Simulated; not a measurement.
# Timings for C3H7FSi: PBE, CCSD(T) and more

C3H7FSi (SMILES C=C([SiH3])CF) has 12 atoms, and is taken here as neutral and with spin multiplicity 1. A run at the CCSD(T)/def2-TZVPP level (264 basis functions) finished in 3.1 min, on 4 threads of an Arm Neoverse V1.

Neighbour distances include: Si–C 1.87 Å, C–F 1.38 Å, C–C 1.33 to 1.49 Å, Si–H 1.48 to 1.49 Å. Single points, computed with an electronic-structure code. Each one ran with 4 threads of an Arm Neoverse V1.

| Method | Basis | Energy (hartree) | Correlation energy (hartree) | HOMO–LUMO gap (eV) | Dipole (D) | Wall time | Notes |
| --- | --- | --- | --- | --- | --- | --- | --- |
| PBE-D4 | def2-TZVPP (264 functions) | −507.52306 | – | 5.29 | 0.92 | 2.6 s | also forces |
| r²SCAN-D4 | def2-TZVPP (264 functions) | −507.78645 | – | 5.71 | 0.98 | 5.0 s | also forces |
| PBE0-D4 | def2-TZVPP (264 functions) | −507.56859 | – | 7.42 | – | 3.0 s |  |
| ωB97M-V | def2-TZVPP (264 functions) | −507.81564 | – | 11.74 | 1.04 | 11 s | also forces |
| ωB97X-V | def2-TZVPP (264 functions) | −507.81540 | – | 11.98 | – | 8.0 s |  |
| B2PLYP | def2-TZVPP (264 functions) | −507.64204 | – | – | – | 6.0 s | 9 frozen orbitals |
| MP2 | def2-QZVPP (508 functions) | −507.07036 | −0.93276 | – | – | 26 s | 9 frozen orbitals |
| CCSD(T) | def2-TZVPP (264 functions) | −507.06982 | −0.95088 | – | – | 3.1 min | 9 frozen orbitals |

With matching settings and hardware, r²SCAN-D4/def2-TZVPP took about 1.9 times as long as PBE-D4/def2-TZVPP, and ωB97M-V/def2-TZVPP about 4.3 times. No ratio to PBE-D4/def2-TZVPP is drawn for the other higher levels, since the runs differ in settings.

The CCSD(T)/def2-TZVPP run was launched with `dft run in.yaml --threads 4 --pin off --events-out ev --progress --plain --max-ram 10444MiB`.

Each time is the wall time of a single run on a shared host, where other jobs can slow it. The program was a development build of December 2026, and later builds may differ in speed. Unless noted, its times include a search for a lower state from other starts. The results hold for the settings shown, and need not be converged.
